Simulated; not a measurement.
# HfHCl at 12 levels of theory: results, times and hardware

HfHCl has 3 atoms, and is taken here as neutral and with spin multiplicity 3, which need not be its ground state. A run at the CCSDT(Q)/def2-TZVPP level (112 basis functions) took 48 s, on one NVIDIA H100 GPU and 2 threads of an AMD EPYC 7R13 (Zen 3). Every run below took under a minute.

Neighbour distances: Hf–Cl 2.34 Å, Hf–H 1.88 Å. Single points, run with an electronic-structure code. Settings: unrestricted; core potential.

| Method | Basis | Energy (hartree) | Correlation energy (hartree) | Wall time | Hardware | Notes |
| --- | --- | --- | --- | --- | --- | --- |
| BLYP | def2-TZVPP (112 functions) | −508.76190 | – | 4.2 s | 1 × NVIDIA H100 + 2 threads, AMD EPYC 7R13 (Zen 3) |  |
| PBE | def2-TZVPP (112 functions) | −508.61188 | – | 6.0 s | 1 × NVIDIA H100 + 2 threads, AMD EPYC 7R13 (Zen 3) |  |
| r²SCAN | def2-TZVPP (112 functions) | −508.78127 | – | 5.5 s | 1 × NVIDIA H100 + 2 threads, AMD EPYC 7R13 (Zen 3) |  |
| HF | def2-TZVPP (112 functions) | −507.57896 | – | 5.5 s | 1 thread, AMD EPYC 7R13 (Zen 3) |  |
| B3LYP | def2-TZVPP (112 functions) | −508.82386 | – | 5.0 s | 1 × NVIDIA H100 + 2 threads, AMD EPYC 7R13 (Zen 3) |  |
| PBE0 | def2-TZVPP (112 functions) | −508.62261 | – | 6.5 s | 1 × NVIDIA H100 + 2 threads, AMD EPYC 7R13 (Zen 3) |  |
| ωB97M-V | def2-TZVPP (112 functions) | −508.67914 | – | 10 s | 1 × NVIDIA H100 + 2 threads, AMD EPYC 7R13 (Zen 3) |  |
| B2PLYP | def2-TZVPP (112 functions) | −508.48879 | – | 4.0 s | 1 × NVIDIA H100 + 2 threads, AMD EPYC 7R13 (Zen 3) | 9 frozen orbitals |
| RPA@PBE | def2-TZVPP (112 functions) | −508.02764 | −0.47803 | 7.0 s | 1 × NVIDIA H100 + 2 threads, AMD EPYC 7R13 (Zen 3) | 9 frozen orbitals |
| CCSD(T) | def2-TZVPP (112 functions) | −507.87374 | −0.29477 | 7.5 s | 1 × NVIDIA H100 + 2 threads, AMD EPYC 7R13 (Zen 3) | 9 frozen orbitals |
| CCSD(T) | def2-QZVPP (181 functions) | −507.91188 | −0.31904 | 16 s | 1 × NVIDIA H100 + 2 threads, AMD EPYC 7R13 (Zen 3) | 9 frozen orbitals |
| CCSDT(Q) | def2-TZVPP (112 functions) | −507.87517 | −0.29621 | 48 s | 1 × NVIDIA H100 + 2 threads, AMD EPYC 7R13 (Zen 3) | 9 frozen orbitals |

No ratio to PBE/def2-TZVPP is drawn for the higher levels, because of different settings or searches for a lower state. CCSDT(Q)/def2-TZVPP lies 1.43 millihartree below CCSD(T)/def2-TZVPP. A busy host probably lengthened several of these runs.

Another geometry was used too. Neighbour distances: Hf–Cl 2.39 Å, Hf–H 1.87 Å. The geometry need not be a minimum. Single points, computed with an electronic-structure code. Settings: def2-SVP (55 functions); core potential. Hardware for each run: 1 thread of an Arm Neoverse V1.

| Method | Energy (hartree) | Correlation energy (hartree) | Wall time | Notes |
| --- | --- | --- | --- | --- |
| PBE | −508.43965 | – | 25 s | unrestricted |
| MP2 | −507.58774 | −0.18404 | 4.2 s | 9 frozen orbitals; restricted open-shell |

No ratio is drawn from the two times, since the runs differ in settings.

The CCSDT(Q)/def2-TZVPP run was launched with `dft run in.yaml --threads 2 --pin off --events-out ev --progress --plain --max-ram 15360MiB --backend cuda --devices 0, --max-vram 18GiB`.

Each time is the wall time of a single run on a shared host, where other jobs can slow it. Other jobs may have used the GPU too. The program was a development build of December 2026, and later builds may differ in speed. Unless noted, its times include a search for a lower state from other starts. The results hold for the settings shown, and need not be converged.
